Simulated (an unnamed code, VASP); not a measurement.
# Na at 4 levels of theory: results, times and hardware

The system is a periodic cell of composition Na. A run at the HSE06 level (1 atom, 6×6×6 k mesh) finished in 10 s in the unnamed code, on 2 threads of an Arm Neoverse V2.

Cell: 1 atom, edges of 3.753 Å, angles of 119.6°, 119.6° and 90.7°, 37.61 Å³ per atom. Single points with forces and stress, run with the unnamed code. Settings: no spin polarisation.
- PBE (plane waves to 420 eV with PAW; 14×14×14 mesh; also analysis of states): 18 s on 1 thread of an Arm Neoverse V1; no gap, pressure −0.1 GPa
- r²SCAN (plane waves to 500 eV with PAW; 6×6×6 mesh; also DOS): 2.5 s on 2 threads of an Arm Neoverse V2; no gap, pressure 0.1 GPa
- HSE06 (plane waves to 420 eV with PAW; 6×6×6 mesh; also DOS): 10 s on 2 threads of an Arm Neoverse V2; no gap, pressure 0.1 GPa
- PBE0 (plane waves to 420 eV with PAW; 6×6×6 mesh; also DOS): 9.5 s on 2 threads of an Arm Neoverse V2; no gap, pressure 0.1 GPa

No ratio to PBE is drawn for r²SCAN, HSE06 or PBE0, since the runs differ in hardware and settings.

The starting cell is the same as above. Relaxations of cell and atoms, run with VASP 6.6.1. Settings: no spin polarisation.
- PBE (plane waves to 600 eV with PAW (Na_pv); 16×16×16 mesh): relaxed volume 37.02 Å³/atom, no gap
- r²SCAN (plane waves to 550 eV with PAW (Na_pv); 22×22×22 mesh): relaxed volume 37.43 Å³/atom, no gap

The HSE06 run was launched with `dft run input.yaml --threads 2 --pin off --max-ram 5632MiB --backend cpu --events-out ev --progress --plain --runs-dir out`.

Each time is the wall time of a single run on a host shared with other jobs, which makes it rough. The unnamed code was a development build of December 2026, and later builds may differ in speed. The results hold for the settings shown, and need not be converged.
